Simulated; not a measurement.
# What PBE and r²SCAN cost for In3Ga3Sb3P3

The system is an interface cell of composition In3Ga3Sb3P3. A relaxation of the atoms and part of the cell at the r²SCAN level (12 atoms, 9×9×2 k mesh) finished in 8.8 min, on 2 threads of an Intel Xeon 6975P-C (Granite Rapids).

Starting cell: 12 atoms, edges of 4.336, 4.336 and 25.526 Å, angles of 120.6°, 59.4° and 120°. Relaxation of the atoms and part of the cell, computed with an electronic-structure code. Further output: populations and fields on a grid. Settings: plane waves to 500 eV with PAW; a 9×9×2 k mesh; no spin polarisation. r²SCAN took 8.8 min on 2 threads of an Intel Xeon 6975P-C (Granite Rapids). Result: gap 0.18 eV.

Another structure of this composition, at the start: 12 atoms, edges of 4.214, 4.214 and 25.819 Å, angles of 119.3°, 60.7° and 120°. Relaxation of the atoms and part of the cell, computed with an electronic-structure code. Further output: populations and fields on a grid. Settings: plane waves to 420 eV with PAW; a 9×9×2 k mesh; no spin polarisation. PBE took 29 min on 1 thread of an Arm Neoverse V1. Result: no gap.

The r²SCAN run was launched with `dft run input.yaml --threads 2 --pin off --max-ram 5120MiB --backend cpu --events-out ev --progress --plain --runs-dir out`.

Times are wall-clock times, each measured once on a shared host, where other jobs can slow it. The times of the program are those of a development build of December 2026. Gaps lie between the cell's highest filled and lowest empty level on the k mesh. The results hold for the settings shown, and need not be converged.
